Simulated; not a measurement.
# How long does r²SCAN take for BaPdF4?

The system is a crystal of composition BaPdF4. A relaxation of cell and atoms at the r²SCAN level (12 atoms, 6×6×6 k mesh) took 4.0 min, on 1 thread of an Arm Neoverse V2. Every run below took under five minutes.

Starting cell: 12 atoms, space group I4/mcm, edges of 6.992 Å, angles of 127.3°, 127.3° and 77.7°, 17.46 Å³ per atom. Relaxations of cell and atoms, computed with an electronic-structure code. Settings: a 6×6×6 k mesh; no spin polarisation.
- PBE (plane waves to 420 eV with PAW): 3.7 min on 1 thread of an Arm Neoverse V1; relaxed volume 17.94 Å³/atom, gap 1.38 eV
- PBEsol (plane waves to 420 eV with PAW; also fields on a grid): 58 s on 4 threads of an Arm Neoverse V1; relaxed volume 16.99 Å³/atom, gap 1.45 eV
- r²SCAN (plane waves to 500 eV with PAW): 4.0 min on 1 thread of an Arm Neoverse V2; relaxed volume 17.32 Å³/atom, gap 1.89 eV

No ratio to PBE is drawn for r²SCAN, since the runs differ in hardware and settings.

The r²SCAN run was launched with `dft run input.yaml --threads 1 --pin off --max-ram 2560MiB --backend cpu --events-out ev --progress --plain --runs-dir out`.

Times are wall-clock times, each measured once on a host shared with other jobs, which makes it rough. The program was a development build of December 2026, and later builds may differ in speed. Gaps are read on the k mesh, which can miss the band edges. Results belong to these settings; their convergence is not shown here.
